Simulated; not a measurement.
# How long does CCSD(T) take for BSnNH6OF?

BSnNH6OF (SMILES OB(F)[NH2+][SnH3]) has 11 atoms, and is taken here with a charge of +1 and with spin multiplicity 1. A run at the CCSD(T)/def2-SVP level (112 basis functions) took 21 s, on 2 threads of an Arm Neoverse V1. Every run below took under a minute.

Neighbour distances include: Sn–N 2.29 Å, B–F 1.32 Å, B–O 1.33 Å, B–N 1.50 Å. Single points, run with an electronic-structure code. Settings: core potential. Hardware for each run: 2 threads of an Arm Neoverse V1.
- PBE0 (def2-SVPD, 166 functions; also forces): 6.9 s; energy −472.01857 hartree, HOMO–LUMO gap 8.45 eV
- MP2 (def2-TZVPP, 258 functions; 8 frozen orbitals): 8.1 s; energy −471.43942 hartree, correlation energy −1.11814 hartree
- CCSD(T) (def2-SVP, 112 functions; 8 frozen orbitals): 21 s; energy −470.79568 hartree, correlation energy −0.79465 hartree

No ratio to PBE0/def2-SVPD is drawn for MP2/def2-TZVPP or CCSD(T)/def2-SVP, since the runs differ in settings.

Another geometry was used too. Neighbour distances include: Sn–N 2.30 Å, B–F 1.31 Å, B–O 1.31 Å, B–N 1.50 Å. Single point, run with an electronic-structure code. Settings: def2-SVP (112 functions); no search from other starts; core potential. r²SCAN-D4 took 2.2 s on 2 threads of an Arm Neoverse V1. Result: energy −472.21822 hartree.

The CCSD(T)/def2-SVP run was launched with `dft run input.yaml --threads 2 --pin off --max-ram 4350MiB --events-out events.jsonl --progress --plain --runs-dir runs`.

Times are wall-clock times, each measured once on a shared host, where other jobs can slow it. The program was a development build of December 2026, and later builds may differ in speed. Unless noted, its times include a search for a lower state from other starts. The results hold for the settings shown, and need not be converged.
